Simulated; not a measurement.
# C28H24S6Si2 at 2 levels of theory: results, times and hardware

C28H24S6Si2 (SMILES C[Si](C)(C)C#Cc1cc2sc(-c3cc4sc(-c5cc6sc(C#C[Si](C)(C)C)cc6s5)cc4s3)cc2s1) has 60 atoms, and is taken here as neutral and with spin multiplicity 3, which need not be its ground state. A run at the PBE0-D4/def2-SVP level (656 basis functions) finished in 29 s, on one NVIDIA H100 GPU and 2 threads of an AMD EPYC 7R13 (Zen 3).

Neighbour distances: C–S 1.74 to 1.78 Å, Si–C 1.85 to 1.89 Å, C–C 1.24 to 1.44 Å, C–H 1.10 to 1.11 Å. Single points, run with an electronic-structure code. Settings: def2-SVP (656 functions); unrestricted; no search from other starts; density fitting. Hardware for each run: one NVIDIA H100 GPU and 2 threads of an AMD EPYC 7R13 (Zen 3).

| Method | Energy (hartree) | Wall time | Notes |
| --- | --- | --- | --- |
| PBE-D4 | −4045.20398 | 14 s | started from an earlier run |
| PBE0-D4 | −4045.52186 | 29 s |  |

No ratio is drawn from the two times, since the runs differ in settings.

The PBE0-D4 run was launched with `dft run in.yaml --threads 2 --pin off --events-out ev --progress --plain --max-ram 32768MiB --backend cuda --devices 0, --max-vram 18GiB`.

Times are wall-clock times, each measured once on a shared host, where other jobs can slow it. Other jobs may have used the GPU too. The program was a development build of December 2026, and later builds may differ in speed. Results belong to these settings; their convergence is not shown here.
